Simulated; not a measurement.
# Timings for C6H14Cl2O2Sn: LDA, CCSD(T) and more

C6H14Cl2O2Sn (SMILES CC(C)[O][Sn]([Cl])([Cl])[O]C(C)C) has 25 atoms, and is taken here as neutral and with spin multiplicity 1. A run at the CCSD(T)/def2-TZVPP level (578 basis functions) took 82 s, on one NVIDIA H100 GPU and 11 threads of an AMD EPYC 7R13 (Zen 3).

Neighbour distances include: Sn–Cl 2.29 to 2.31 Å, Sn–O 1.93 to 1.94 Å, C–O 1.43 Å, C–C 1.51 Å. Single points, run with an electronic-structure code. Settings: core potential. Hardware for each run: one NVIDIA H100 GPU and 11 threads of an AMD EPYC 7R13 (Zen 3).

| Method | Basis | Energy (hartree) | Correlation energy (hartree) | HOMO–LUMO gap (eV) | Dipole (D) | Wall time | Notes |
| --- | --- | --- | --- | --- | --- | --- | --- |
| LDA | def2-TZVPP (578 functions) | −1515.91156 | – | 3.48 | – | 2.5 s |  |
| revPBE-D4 | def2-TZVPP (578 functions) | −1522.34257 | – | 3.67 | – | 2.5 s |  |
| B97M-V | def2-TZVPP (578 functions) | −1522.26584 | – | 4.35 | – | 3.5 s |  |
| r²SCAN-D4 | def2-TZVPP (578 functions) | −1522.34162 | – | 4.15 | 2.72 | 2.9 s | also forces |
| HSE06-D4 | def2-TZVPP (578 functions) | −1521.76170 | – | 5.33 | – | 3.0 s |  |
| PBE0-D4 | def2-TZVPP (578 functions) | −1521.80152 | – | 6.10 | – | 2.7 s |  |
| r²SCAN0-D4 | def2-TZVPP (578 functions) | −1522.26340 | – | 6.46 | – | 3.3 s |  |
| PBE-QIDH | def2-TZVPP (578 functions) | −1521.37287 | – | – | – | 3.9 s | 22 frozen orbitals |
| MP2 | def2-QZVPP (1098 functions) | −1520.37047 | −2.57742 | – | – | 7.0 s | 22 frozen orbitals |
| RPA@PBE | def2-TZVPP (578 functions) | −1521.14284 | −3.53750 | – | – | 4.6 s | 22 frozen orbitals |
| CCSD(T) | def2-TZVPP (578 functions) | −1520.14103 | −2.39520 | – | – | 82 s | 22 frozen orbitals |

No ratio to LDA/def2-TZVPP is drawn for the higher levels, because of different settings or a GPU on a shared host.

The CCSD(T)/def2-TZVPP run was launched with `dft run in.yaml --threads 11 --pin off --events-out ev --progress --plain --max-ram 174080MiB --backend cuda --devices 0, --max-vram 75GiB`.

Times are wall-clock times, each measured once on a host shared with other jobs, which makes it rough. The program was a development build of December 2026, and later builds may differ in speed. Unless noted, its times include a search for a lower state from other starts. Results belong to these settings; their convergence is not shown here.
